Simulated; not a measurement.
# The cost of calculations on GeSiNH6

GeSiNH6 (SMILES [NH3+][SiH2][GeH]) has 9 atoms, and is taken here with a charge of +1 and with spin multiplicity 1. A run at the CCSD(T)/def2-TZVP level (152 basis functions) took 10 s, on 2 threads of an Intel Xeon 6975P-C (Granite Rapids). Every run below took under a minute.

Neighbour distances include: Ge–Si 2.50 Å, Si–N 2.01 Å, Ge–H 1.64 Å, Si–H 1.47 Å. Single points, run with an electronic-structure code. Hardware for each run: 2 threads of an Intel Xeon 6975P-C (Granite Rapids).

| Method | Basis | Energy (hartree) | HOMO–LUMO gap (eV) | Wall time | Notes |
| --- | --- | --- | --- | --- | --- |
| r²SCAN-D4 | def2-SVP (94 functions) | −2424.12214 | 2.42 | 0.78 s | no search from other starts |
| HF | STO-3G (38 functions) | −2394.40964 | – | 0.12 s |  |

No ratio is drawn from the two times, since the runs differ in settings.

Another geometry was used too. Neighbour distances include: Ge–Si 2.47 Å, Si–N 1.95 Å, Ge–H 1.60 Å, Si–H 1.49 Å. Single point, computed with an electronic-structure code. Settings: def2-TZVP (152 functions). CCSD(T) (15 frozen orbitals) took 10 s on 2 threads of an Intel Xeon 6975P-C (Granite Rapids). Result: energy −2422.65009 hartree, correlation energy −0.61243 hartree.

The CCSD(T)/def2-TZVP run was launched with `dft run input.yaml --threads 2 --pin off --max-ram 4350MiB --events-out events.jsonl --progress --plain --runs-dir runs`.

Times are wall-clock times, each measured once on a host shared with other jobs, which makes it rough. The times of the program are those of a development build of December 2026. Unless noted, its times include a search for a lower state from other starts. The results hold for the settings shown, and need not be converged.
